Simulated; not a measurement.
# How long does CCSD(T) take for C2H4GeS?

C2H4GeS (SMILES S=[C]1[CH2][GeH2]1) has 8 atoms, and is taken here as neutral and with spin multiplicity 1. A run at the CCSD(T)/def2-TZVPP level (208 basis functions) took 2.4 min, on 2 threads of an Arm Neoverse V2.

Neighbour distances include: Ge–C 1.94 to 2.00 Å, C–S 1.60 Å, C–C 1.46 Å, Ge–H 1.53 Å. Single points, computed with an electronic-structure code. Hardware for each run: 2 threads of an Arm Neoverse V2.

| Method | Basis | Energy (hartree) | Correlation energy (hartree) | HOMO–LUMO gap (eV) | Dipole (D) | Wall time | Notes |
| --- | --- | --- | --- | --- | --- | --- | --- |
| LDA | def2-TZVPP (208 functions) | −2548.51164 | – | 1.66 | – | 1.7 s |  |
| BLYP-D4 | def2-TZVPP (208 functions) | −2553.80298 | – | 1.72 | – | 2.9 s |  |
| B97M-V | def2-TZVPP (208 functions) | −2553.28335 | – | 2.08 | – | 14 s |  |
| r²SCAN-D4 | def2-TZVPP (208 functions) | −2553.68644 | – | 1.96 | 2.72 | 8.0 s | also forces |
| BHLYP-D4 | def2-TZVPP (208 functions) | −2553.69395 | – | 5.62 | – | 4.8 s |  |
| HSE06-D4 | def2-TZVPP (208 functions) | −2553.26340 | – | 2.86 | – | 5.0 s |  |
| PBE0-D4 | def2-TZVPP (208 functions) | −2553.27487 | – | 3.63 | – | 4.8 s |  |
| PBE-QIDH | def2-TZVPP (208 functions) | −2552.83888 | – | – | – | 9.0 s | 16 frozen orbitals |
| MP2 | def2-QZVPP (393 functions) | −2552.00974 | −1.05429 | – | – | 33 s | 16 frozen orbitals |
| RPA@PBE | def2-TZVPP (208 functions) | −2552.05545 | −1.22001 | – | – | 7.0 s | 16 frozen orbitals |
| CCSD(T) | def2-TZVPP (208 functions) | −2551.72083 | −0.82197 | – | – | 2.4 min | 16 frozen orbitals |

With matching settings and hardware, PBE-QIDH/def2-TZVPP took about 5.3 times as long as LDA/def2-TZVPP, RPA@PBE/def2-TZVPP about 4.1 times and CCSD(T)/def2-TZVPP about 84 times. No ratio to LDA/def2-TZVPP is drawn for r²SCAN-D4/def2-TZVPP or MP2/def2-QZVPP, since the runs differ in settings.

The CCSD(T)/def2-TZVPP run was launched with `dft run in.yaml --threads 2 --pin off --events-out ev --progress --plain --max-ram 4352MiB`.

Each time is the wall time of a single run on a shared host, where other jobs can slow it. The program was a development build of December 2026, and later builds may differ in speed. Unless noted, its times include a search for a lower state from other starts. Results belong to these settings; their convergence is not shown here.
